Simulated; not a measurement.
# The cost of calculations on As2SeS2

The system is a crystal of composition As2SeS2. A run at the HSE06 level (5 atoms, 6×6×6 k mesh) took 4.5 min, on 4 threads of an Arm Neoverse V2. Every run below took under five minutes.

Cell: 5 atoms, space group R-3m, edges of 9.379 Å, angles of 22.5°, 21.25 Å³ per atom. Single points with forces, stress and bands on a path, computed with an electronic-structure code. Settings: no spin polarisation. Hardware for each run: 4 threads of an Arm Neoverse V2.

| Method | Basis | k mesh | Gap (eV) | Pressure (GPa) | Largest force (eV/Å) | Wall time | Notes |
| --- | --- | --- | --- | --- | --- | --- | --- |
| PBE | PAW, 420 eV | 8×8×8 | 0.73 | 2.4 | 0.076 | 4.4 s | also fields on a grid |
| r²SCAN | PAW, 500 eV | 8×8×8 | 0.94 | 0.9 | 0.041 | 9.5 s |  |
| HSE06 | PAW, 420 eV | 6×6×6 | 1.21 | −0.5 | 0.269 | 4.5 min |  |

No ratio to PBE is drawn for r²SCAN or HSE06, since the runs differ in settings.

The HSE06 run was launched with `dft run input.yaml --threads 4 --pin off --max-ram 4608MiB --backend cpu --events-out ev --progress --plain --runs-dir out`.

Each time is the wall time of a single run on a shared host, where other jobs can slow it. The program was a development build of December 2026, and later builds may differ in speed. Gaps are read on the k mesh, which can miss the band edges. Results belong to these settings; their convergence is not shown here.
